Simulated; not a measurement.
# Timings for InSiH5O3: r²SCAN and PBE0

InSiH5O3 has 10 atoms, and is taken here as neutral and with spin multiplicity 3, which need not be its ground state. A run at the PBE0/def2-SVPD level (165 basis functions) finished in 25 s, on 2 threads of an Arm Neoverse V1. Every run below took under a minute.

Neighbour distances include: In–Si 2.93 Å, In–O 2.10 to 2.42 Å, Si–O 1.61 to 1.72 Å, In–H 1.72 Å. Single point, computed with an electronic-structure code. Settings: def2-SVPD (165 functions); unrestricted; core potential. PBE0 took 25 s on 2 threads of an Arm Neoverse V1. Result: energy −707.63400 hartree.

Another geometry was used too. Neighbour distances include: In–Si 2.87 Å, In–O 2.08 to 2.39 Å, Si–O 1.59 to 1.69 Å, In–H 1.68 to 1.69 Å. Single point, run with an electronic-structure code. Settings: def2-SVP (111 functions); unrestricted; no search from other starts; core potential. r²SCAN-D4 took 6.6 s on 2 threads of an Arm Neoverse V1. Result: energy −707.90807 hartree.

The PBE0/def2-SVPD run was launched with `dft run input.yaml --threads 2 --pin off --max-ram 5220MiB --events-out events.jsonl --progress --plain --runs-dir runs`.

Each time is the wall time of a single run on a shared host, where other jobs can slow it. The times of the program are those of a development build of December 2026. Unless noted, its times include a search for a lower state from other starts. The results hold for the settings shown, and need not be converged.
